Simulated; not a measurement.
# C6H15ClO3Sn at 11 levels of theory: results, times and hardware

C6H15ClO3Sn (SMILES CC[O][Sn]([Cl])([O]CC)[O]CC) has 26 atoms, and is taken here as neutral and with spin multiplicity 1. A run at the CCSD(T)/def2-TZVPP level (581 basis functions) needed 84 s, on one NVIDIA H100 GPU and 11 threads of an AMD EPYC 7R13 (Zen 3). Every run below took under five minutes.

Neighbour distances include: Sn–Cl 2.31 Å, Sn–O 1.94 to 1.95 Å, C–O 1.42 Å, C–C 1.51 Å. Single points, computed with an electronic-structure code. Settings: core potential. Each one ran with one NVIDIA H100 GPU and 11 threads of an AMD EPYC 7R13 (Zen 3).

| Method | Basis | Energy (hartree) | Correlation energy (hartree) | HOMO–LUMO gap (eV) | Dipole (D) | Wall time | Notes |
| --- | --- | --- | --- | --- | --- | --- | --- |
| LDA | def2-TZVPP (581 functions) | −1132.44345 | – | 3.60 | – | 2.5 s |  |
| BLYP-D4 | def2-TZVPP (581 functions) | −1137.93690 | – | 3.80 | – | 2.5 s |  |
| B97M-V | def2-TZVPP (581 functions) | −1137.94913 | – | 4.50 | – | 3.4 s |  |
| r²SCAN-D4 | def2-TZVPP (581 functions) | −1137.92489 | – | 4.37 | 1.54 | 3.3 s | also forces |
| HSE06-D4 | def2-TZVPP (581 functions) | −1137.42597 | – | 5.59 | – | 3.0 s |  |
| PBE0-D4 | def2-TZVPP (581 functions) | −1137.46125 | – | 6.37 | – | 2.4 s |  |
| r²SCAN0-D4 | def2-TZVPP (581 functions) | −1137.83625 | – | 6.74 | – | 3.0 s |  |
| B2PLYP | def2-TZVPP (581 functions) | −1137.41461 | – | – | – | 4.6 s | 18 frozen orbitals |
| MP2 | def2-QZVPP (1115 functions) | −1136.32495 | −2.62461 | – | – | 7.0 s | 18 frozen orbitals |
| RPA@PBE | def2-TZVPP (581 functions) | −1137.11735 | −3.59860 | – | – | 5.5 s | 18 frozen orbitals |
| CCSD(T) | def2-TZVPP (581 functions) | −1136.09359 | −2.43174 | – | – | 84 s | 18 frozen orbitals |

No ratio to LDA/def2-TZVPP is drawn for the higher levels, because of different settings or a GPU on a shared host.

The CCSD(T)/def2-TZVPP run was launched with `dft run in.yaml --threads 11 --pin off --events-out ev --progress --plain --max-ram 174080MiB --backend cuda --devices 0, --max-vram 75GiB`.

Times are wall-clock times, each measured once on a host shared with other jobs, which makes it rough. The program was a development build of December 2026, and later builds may differ in speed. Unless noted, its times include a search for a lower state from other starts. The results hold for the settings shown, and need not be converged.
